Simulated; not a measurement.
# How long does CCSD(T) take for C7H7OP?

C7H7OP (SMILES C=Cc1cpcc(O)c1) has 16 atoms, and is taken here as neutral and with spin multiplicity 1. A run at the CCSD(T)/def2-SVP level (165 basis functions) finished in 2.1 min, on 2 threads of an Arm Neoverse V1.

Neighbour distances include: C–P 1.73 to 1.74 Å, C–O 1.36 Å, C–C 1.34 to 1.47 Å, O–H 0.97 Å. Single points, computed with an electronic-structure code. Each one ran with 2 threads of an Arm Neoverse V1.

| Method | Basis | Energy (hartree) | Correlation energy (hartree) | Wall time | Notes |
| --- | --- | --- | --- | --- | --- |
| MP2 | def2-TZVPP (388 functions) | −686.34319 | −1.49071 | 35 s | 13 frozen orbitals |
| CCSD(T) | def2-SVP (165 functions) | −685.67075 | −1.32340 | 2.1 min | 13 frozen orbitals |

No ratio is drawn from the two times, since the runs differ in settings.

Another geometry was used too. Neighbour distances include: C–P 1.73 Å, C–O 1.36 Å, C–C 1.33 to 1.46 Å, O–H 0.97 Å. Single point, run with an electronic-structure code. Settings: def2-SVP (165 functions); no search from other starts. r²SCAN-D4 took 6.3 s on 2 threads of an Arm Neoverse V1. Result: energy −686.92205 hartree, HOMO–LUMO gap 3.68 eV.

The CCSD(T)/def2-SVP run was launched with `dft run input.yaml --threads 2 --pin off --max-ram 5220MiB --events-out events.jsonl --progress --plain --runs-dir runs`.

Times are wall-clock times, each measured once on a host shared with other jobs, which makes it rough. The program was a development build of December 2026, and later builds may differ in speed. Unless noted, its times include a search for a lower state from other starts. The results hold for the settings shown, and need not be converged.
